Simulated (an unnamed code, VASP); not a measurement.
# Timings for Ba3F6: HSE06

The system is a slab of composition Ba3F6. A run at the HSE06 level (9 atoms, 4×4×1 k mesh) took 46 s in the unnamed code, on 8 threads of an Intel Xeon at 2.7 GHz.

Cell: 9 atoms, edges of 4.340, 4.340 and 24.644 Å, angles of 90°, 90° and 60°. Single point, run with the unnamed code. Settings: plane waves to 420 eV with PAW (an earlier set); a 4×4×1 k mesh; no spin polarisation. HSE06 took 46 s on 8 threads of an Intel Xeon at 2.7 GHz. Result: gap 7.97 eV.

Another structure of this composition, at the start: 9 atoms, edges of 4.416, 6.246 and 18.416 Å, angles of 90°. Relaxation of the atoms, computed with VASP 6.6.1. Settings: plane waves to 520 eV with PAW (Ba_sv, F); a 6×4×1 k mesh; no spin polarisation; PBE. Result: gap 5.19 eV.

The HSE06 run was launched with `dft run input.yaml --threads 8 --pin off --max-ram 18432MiB --backend cpu --events-out ev --progress --plain --runs-dir out`.

Times are wall-clock times, each measured once on a host shared with other jobs, which makes it rough. The times of the unnamed code are those of a development build of December 2026. Gaps lie between the cell's highest filled and lowest empty level on the k mesh. The results hold for the settings shown, and need not be converged.
